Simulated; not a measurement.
# How long does HSE06 take for Al48N48?

The system is a supercell of composition Al48N48. A run at the HSE06 level (96 atoms, 1×1×1 shifted k mesh) needed 13 s, on one NVIDIA GB200 GPU and 8 threads of an Arm Neoverse V2.

Cell: 96 atoms, edges of 9.341, 10.787 and 9.967 Å, angles of 90°, 10.46 Å³ per atom. Single points with forces, populations and analysis of states, computed with an electronic-structure code. Settings: a 1×1×1 shifted k mesh; no spin polarisation; symmetry off. Each run used one NVIDIA GB200 GPU and 8 threads of an Arm Neoverse V2.
- r²SCAN (plane waves to 500 eV with PAW): 3.4 s; gap 3.09 eV, largest force 0.358 eV/Å
- HSE06 (plane waves to 420 eV with PAW): 13 s; gap 3.87 eV, largest force 0.291 eV/Å

No cost ratio is given, since the runs differ in settings.

The HSE06 run was launched with `dft run in.yaml --threads 8 --pin off --max-ram 118750MiB --runs-dir r --events-out ev --progress --plain --backend cuda --devices 0, --max-vram 170GiB`.

Each time is the wall time of a single run on a host shared with other jobs, which makes it rough. Other jobs may have used the GPU too. The program was a development build of December 2026, and later builds may differ in speed. Gaps lie between the cell's highest filled and lowest empty level on the k mesh. Results belong to these settings; their convergence is not shown here.
